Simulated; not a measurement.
# AlSiNH6O: results and run times by method

AlSiNH6O has 10 atoms, and is taken here as neutral and with spin multiplicity 1. A geometry optimisation at the PBE0-D4/6-31G* level (80 basis functions) finished in 24 s, on 1 thread of an Intel Xeon Platinum 8488C (Sapphire Rapids). Every run below took under a minute.

Neighbour distances at the start: Si–O 1.65 Å, Al–O 1.73 Å, Si–H 1.49 Å, N–H 1.02 to 1.03 Å. No bond of normal length joins AlSiH3O and NH3, which come within 2.61 Å. Geometry optimisation, run with an electronic-structure code. Settings: 6-31G* (80 functions). PBE0-D4 took 24 s on 1 thread of an Intel Xeon Platinum 8488C (Sapphire Rapids). Result: energy −665.15309 hartree, dipole 1.27 D.

Neighbour distances at the start: Si–O 1.68 Å, Al–O 1.74 Å, Si–H 1.50 Å, N–H 1.03 to 1.04 Å. No bond of normal length joins AlSiH3O and NH3, which come within 2.57 Å. Geometry optimisation, computed with an electronic-structure code. Settings: def2-SVP (94 functions). BLYP-D4 took 12 s on 2 threads of an Arm Neoverse V1. Result: energy −665.27997 hartree, dipole 0.83 D.

The PBE0-D4/6-31G* run was launched with `dft run input.yaml --threads 1 --pin off --max-ram 2048MiB --backend cpu --events-out ev --progress --plain --runs-dir out`.

Each time is the wall time of a single run on a shared host, where other jobs can slow it. The times of the program are those of a development build of December 2026. Unless noted, its times include a search for a lower state from other starts. Results belong to these settings; their convergence is not shown here.
